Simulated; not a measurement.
# CH4S at 6 levels of theory: results, times and hardware

CH4S has 6 atoms, and is taken here as neutral and with spin multiplicity 1. A run at the CCSD(T)/def2-TZVPP level (129 basis functions) needed 3.8 s, on 2 threads of an Intel Xeon 6975P-C (Granite Rapids).

Neighbour distances: C–S 1.55 Å, S–H 1.35 to 1.43 Å, C–H 1.09 Å. Single points, computed with an electronic-structure code. Settings: def2-TZVPP (129 functions). Hardware for each run: 2 threads of an Intel Xeon 6975P-C (Granite Rapids).
- PBE-D4: 0.70 s; energy −438.27971 hartree
- r²SCAN-D4: 1.0 s; energy −438.44830 hartree
- B3LYP-D4: 0.75 s; energy −438.52410 hartree
- PBE0-D4: 0.70 s; energy −438.30763 hartree, HOMO–LUMO gap 5.19 eV
- ωB97M-V: 1.8 s; energy −438.43093 hartree
- CCSD(T) (6 frozen orbitals): 3.8 s; energy −437.92673 hartree, correlation energy −0.44368 hartree

On like hardware and at like settings, ωB97M-V took about 1.8 times as long as r²SCAN-D4, and CCSD(T) about 3.8 times. No ratio to r²SCAN-D4 is drawn for B3LYP-D4 or PBE0-D4, because of a very short run.

The CCSD(T) run was launched with `dft run in.yaml --threads 2 --pin off --events-out ev --progress --plain --max-ram 4352MiB`.

Each time is the wall time of a single run on a shared host, where other jobs can slow it. The times of the program are those of a development build of December 2026. Unless noted, its times include a search for a lower state from other starts. Results belong to these settings; their convergence is not shown here.
